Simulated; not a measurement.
# NaZn47O48: results and run times by method

The system is a supercell of composition NaZn47O48. A relaxation of the atoms at the HSE06 level (96 atoms, 1×1×1 shifted k mesh) needed 3.0 min, on one NVIDIA GB300 GPU and 32 threads of an Arm Neoverse V2. Every run below took under five minutes.

Cell: 96 atoms, edges of 11.362, 11.362 and 10.588 Å, angles of 90°, 90° and 120°, 12.33 Å³ per atom. Single points with forces, computed with an electronic-structure code. Settings: spin-polarised; total moment held. Hardware for each run: one NVIDIA H100 GPU and 4 threads of an AMD EPYC 7R13 (Zen 3).

| Method | Basis | k mesh | Gap (eV) | Largest force (eV/Å) | Net moment (μB) | Wall time | Notes |
| --- | --- | --- | --- | --- | --- | --- | --- |
| PBE | PAW (an earlier set), 420 eV | 2×2×2 shifted | none | 0.043 | 1.00 | 29 s | started from an earlier run; also populations, field gradients and analysis of states |
| r²SCAN | PAW (an earlier set), 500 eV | 1×1×1 | none | 0.156 | 1.00 | 6.6 s |  |

No ratio is drawn from the two times, since the runs differ in settings.

Another structure of this composition, at the start: 96 atoms, edges of 9.690, 11.189 and 10.429 Å, angles of 90°, 11.78 Å³ per atom. Relaxation of the atoms, run with an electronic-structure code. Further output: populations and analysis of states. Settings: plane waves to 420 eV with PAW; a 1×1×1 shifted k mesh; spin-polarised; symmetry off. HSE06 took 3.0 min on one NVIDIA GB300 GPU and 32 threads of an Arm Neoverse V2. Result: gap 0.37 eV, net moment 1.00 μB.

At one k point in this cell, the results of HSE06 may be off.

The HSE06 run was launched with `dft run in.yaml --threads 32 --pin off --max-ram 171000MiB --runs-dir r --events-out ev --progress --plain --backend cuda --devices 0,`.

Each time is the wall time of a single run on a host shared with other jobs, which makes it rough. Other jobs may have used the GPU too. The times of the program are those of a development build of December 2026. With spin, its times can include a search for a lower state. Gaps lie between the cell's highest filled and lowest empty level on the k mesh. The 1×1×1 mesh is coarse, and a denser one would cost more. The results hold for the settings shown, and need not be converged.
